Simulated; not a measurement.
What PBE and CCSD(T) cost for CH5BrFNSi

CH5BrFNSi (SMILES CN[SiH](F)Br) has 10 atoms, and is taken here as neutral and with spin multiplicity 1. A run at the CCSD(T)/def2-TZVPP level (253 basis functions) needed 4.9 min, on 4 threads of an Arm Neoverse V1. Every run below took under ten minutes.

Neighbour distances include: Si–Br 2.21 Å, Si–F 1.59 Å, Si–N 1.68 Å, C–N 1.45 Å. Single points, run with an electronic-structure code. Hardware for each run: 4 threads of an Arm Neoverse V1.

Method     Basis                       Energy (hartree)  Correlation energy (hartree)  HOMO–LUMO gap (eV)  Dipole (D)  Wall time  Notes
PBE-D4     def2-TZVPP (253 functions)  −3058.84632       –                             5.85                2.73        3.1 s      also forces
r²SCAN-D4  def2-TZVPP (253 functions)  −3059.46296       –                             6.60                2.79        6.0 s      also forces
PBE0-D4    def2-TZVPP (253 functions)  −3058.97619       –                             8.20                –           4.1 s
ωB97M-V    def2-TZVPP (253 functions)  −3059.36711       –                             12.08               2.78        15 s       also forces
ωB97X-V    def2-TZVPP (253 functions)  −3059.25483       –                             12.63               –           10 s
B2PLYP     def2-TZVPP (253 functions)  −3058.96242       –                             –                   –           7.5 s      17 frozen orbitals
MP2        def2-QZVPP (480 functions)  −3057.74011       −1.40781                      –                   –           30 s       17 frozen orbitals
CCSD(T)    def2-TZVPP (253 functions)  −3057.36051       −1.09667                      –                   –           4.9 min    17 frozen orbitals

With matching settings and hardware, r²SCAN-D4/def2-TZVPP took about 2.0 times as long as PBE-D4/def2-TZVPP, and ωB97M-V/def2-TZVPP about 4.9 times. No ratio to PBE-D4/def2-TZVPP is drawn for the other higher levels, since the runs differ in settings.

The CCSD(T)/def2-TZVPP run was launched with:
    dft run in.yaml --threads 4 --pin off --events-out ev --progress --plain --max-ram 10444MiB

Each time is the wall time of a single run on a shared host, where other jobs can slow it. The times of the program are those of a development build of December 2026. Unless noted, its times include a search for a lower state from other starts. Results belong to these settings; their convergence is not shown here.
